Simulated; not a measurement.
# Timings for SnGeH4O: HF and r²SCAN

SnGeH4O (SMILES [OH][Ge][SnH3]) has 7 atoms, and is taken here as neutral and with spin multiplicity 1. A run at the r²SCAN-D4/def2-SVP level (92 basis functions) needed 1.6 s, on 2 threads of an Intel Xeon Platinum 8259CL (Cascade Lake). Every run below took under ten seconds.

Neighbour distances: Sn–Ge 2.77 Å, Ge–O 1.72 Å, Sn–H 1.70 to 1.71 Å, O–H 0.96 Å. Single points, computed with an electronic-structure code. Each one ran with 2 threads of an Intel Xeon Platinum 8259CL (Cascade Lake).

| Method | Basis | Energy (hartree) | HOMO–LUMO gap (eV) | Wall time | Notes |
| --- | --- | --- | --- | --- | --- |
| r²SCAN-D4 | def2-SVP (92 functions) | −2368.61603 | 2.35 | 1.6 s | no search from other starts; core potential |
| HF | STO-3G (54 functions) | −8091.18631 | – | 0.76 s |  |

No ratio is drawn from the two times, since the runs differ in settings.

The r²SCAN-D4/def2-SVP run was launched with `dft run input.yaml --threads 2 --pin off --max-ram 4350MiB --events-out events.jsonl --progress --plain --runs-dir runs`.

Each time is the wall time of a single run on a host shared with other jobs, which makes it rough. The times of the program are those of a development build of December 2026. Unless noted, its times include a search for a lower state from other starts. Results belong to these settings; their convergence is not shown here.
